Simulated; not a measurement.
C3H5Ge at 4 levels of theory: results, times and hardware

C3H5Ge (SMILES C=C[CH]=[GeH-]) has 9 atoms, and is taken here with a charge of −1 and with spin multiplicity 1. A run at the CCSD(T)/def2-SVPD level (138 basis functions) finished in 44 s, on 2 threads of an Intel Xeon at 2.5 GHz (Skylake/Cascade Lake). Every run below took under a minute.

Neighbour distances: Ge–C 1.87 Å, C–C 1.36 to 1.43 Å, Ge–H 1.62 Å, C–H 1.09 to 1.10 Å. Single points, run with an electronic-structure code. Hardware for each run: 2 threads of an Intel Xeon at 2.5 GHz (Skylake/Cascade Lake).

Method   Basis                        Energy (hartree)  Correlation energy (hartree)  HOMO–LUMO gap (eV)  Wall time  Notes
PBE0     def2-TZVPD (210 functions)   −2193.93327       –                             3.87                12 s       also forces
MP2      def2-TZVPPD (250 functions)  −2192.62261       −0.76030                      –                   17 s       12 frozen orbitals
CCSD(T)  def2-SVPD (138 functions)    −2192.20123       −0.72832                      –                   44 s       12 frozen orbitals

No ratio to PBE0/def2-TZVPD is drawn for MP2/def2-TZVPPD or CCSD(T)/def2-SVPD, since the runs differ in settings.

Another geometry was used too. Neighbour distances: Ge–C 1.87 Å, C–C 1.35 to 1.41 Å, Ge–H 1.77 Å, C–H 1.08 to 1.10 Å. Single point, run with an electronic-structure code. Settings: def2-SVPD (138 functions); no search from other starts. r²SCAN-D4 took 4.8 s on 2 threads of an Intel Xeon at 2.5 GHz (Skylake/Cascade Lake). Result: energy −2193.87695 hartree.

The CCSD(T)/def2-SVPD run was launched with:
    dft run input.yaml --threads 2 --pin off --max-ram 4350MiB --events-out events.jsonl --progress --plain --runs-dir runs

Each time is the wall time of a single run on a host shared with other jobs, which makes it rough. The times of the program are those of a development build of December 2026. Unless noted, its times include a search for a lower state from other starts. The results hold for the settings shown, and need not be converged.
